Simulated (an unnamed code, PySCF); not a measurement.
# What r²SCAN and CCSD(T) cost for CH9FSi3

CH9FSi3 (SMILES C[SiH]([SiH3])[SiH2]F) has 14 atoms, and is taken here as neutral and with spin multiplicity 1. A run at the CCSD(T)/def2-SVP level (127 basis functions) finished in 14 s in the unnamed code, on 2 threads of an Intel Xeon at 2.7 GHz.

Neighbour distances include: Si–Si 2.35 Å, Si–F 1.64 Å, Si–C 1.89 Å, Si–H 1.49 to 1.50 Å. Single points, computed with the unnamed code. Each one ran with 2 threads of an Intel Xeon at 2.7 GHz.
- MP2 (def2-TZVPP, 314 functions; 17 frozen orbitals): 11 s; energy −1010.30700 hartree, correlation energy −0.80546 hartree
- CCSD(T) (def2-SVP, 127 functions; 17 frozen orbitals): 14 s; energy −1009.74042 hartree, correlation energy −0.72419 hartree

No ratio is drawn from the two times, since the runs differ in settings.

Another geometry was used too. Neighbour distances include: Si–Si 2.32 to 2.33 Å, Si–F 1.62 Å, Si–C 1.91 Å, Si–H 1.46 to 1.48 Å. NMR calculation with field gradients, computed with PySCF 2.14.0 (with in-house routines). Settings: pcSseg-1 (151 functions); density fitting; PBE0. Result: mean C shielding 197.5 ppm, mean H shielding 28.74 ppm, HOMO–LUMO gap 7.16 eV.

Neighbour distances include: Si–Si 2.32 to 2.33 Å, Si–F 1.62 Å, Si–C 1.91 Å, Si–H 1.46 to 1.48 Å. Single point, computed with the unnamed code. Settings: def2-SVP (127 functions); no search from other starts. r²SCAN-D4 took 3.3 s on 2 threads of an Intel Xeon at 2.7 GHz. Result: energy −1011.35538 hartree.

The CCSD(T)/def2-SVP run was launched with `dft run input.yaml --threads 2 --pin off --max-ram 5220MiB --events-out events.jsonl --progress --plain --runs-dir runs`.

Each time is the wall time of a single run on a shared host, where other jobs can slow it. The times of the unnamed code are those of a development build of December 2026. Unless noted, its times include a search for a lower state from other starts. Results belong to these settings; their convergence is not shown here.
